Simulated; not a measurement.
# The cost of calculations on C2H4MgSi

C2H4MgSi has 8 atoms, and is taken here as neutral and with spin multiplicity 1. A run at the CCSD(T)/def2-TZVPP level (192 basis functions) took 85 s, on 2 threads of an Arm Neoverse V1.

Neighbour distances include: Si–C 1.89 Å, Mg–C 2.21 Å, C–C 1.30 Å, Si–H 1.48 to 1.49 Å. Single points, run with an electronic-structure code. Settings: def2-TZVPP (192 functions). Hardware for each run: 2 threads of an Arm Neoverse V1.
- PBE-D4: 3.3 s; energy −567.72737 hartree
- r²SCAN-D4: 6.5 s; energy −567.99514 hartree
- B3LYP-D4: 3.1 s; energy −568.16173 hartree
- PBE0-D4: 3.4 s; energy −567.77287 hartree, HOMO–LUMO gap 2.41 eV
- ωB97M-V: 11 s; energy −568.02138 hartree
- CCSD(T) (8 frozen orbitals): 85 s; energy −567.21910 hartree, correlation energy −0.70640 hartree

On like hardware and at like settings, r²SCAN-D4 took about 2.0 times as long as PBE-D4, ωB97M-V about 3.3 times and CCSD(T) about 26 times.

The CCSD(T) run was launched with `dft run in.yaml --threads 2 --pin off --events-out ev --progress --plain --max-ram 4352MiB`.

Times are wall-clock times, each measured once on a shared host, where other jobs can slow it. The times of the program are those of a development build of December 2026. Unless noted, its times include a search for a lower state from other starts. The results hold for the settings shown, and need not be converged.
